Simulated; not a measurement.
# What r²SCAN and CCSD(T) cost for C6H4F

C6H4F (SMILES C#Cc1[cH+]c1CF) has 11 atoms, and is taken here with a charge of +1 and with spin multiplicity 1. A run at the CCSD(T)/def2-SVP level (118 basis functions) took 23 s, on 2 threads of an Intel Xeon at 2.7 GHz. Every run below took under a minute.

Neighbour distances: C–F 1.35 Å, C–C 1.22 to 1.48 Å, C–H 1.08 to 1.11 Å. Single points, computed with an electronic-structure code. Each one ran with 2 threads of an Intel Xeon at 2.7 GHz.

| Method | Basis | Energy (hartree) | Correlation energy (hartree) | Wall time | Notes |
| --- | --- | --- | --- | --- | --- |
| MP2 | def2-TZVPP (273 functions) | −329.82470 | −1.12383 | 15 s | 7 frozen orbitals |
| CCSD(T) | def2-SVP (118 functions) | −329.30607 | −0.98846 | 23 s | 7 frozen orbitals |

No ratio is drawn from the two times, since the runs differ in settings.

Another geometry was used too. Neighbour distances: C–F 1.35 Å, C–C 1.21 to 1.45 Å, C–H 1.06 to 1.10 Å. Single point, computed with an electronic-structure code. Settings: def2-SVP (118 functions); no search from other starts. r²SCAN-D4 took 2.3 s on 2 threads of an Intel Xeon at 2.7 GHz. Result: energy −330.00899 hartree.

The CCSD(T)/def2-SVP run was launched with `dft run input.yaml --threads 2 --pin off --max-ram 4350MiB --events-out events.jsonl --progress --plain --runs-dir runs`.

Times are wall-clock times, each measured once on a host shared with other jobs, which makes it rough. The times of the program are those of a development build of December 2026. Unless noted, its times include a search for a lower state from other starts. The results hold for the settings shown, and need not be converged.
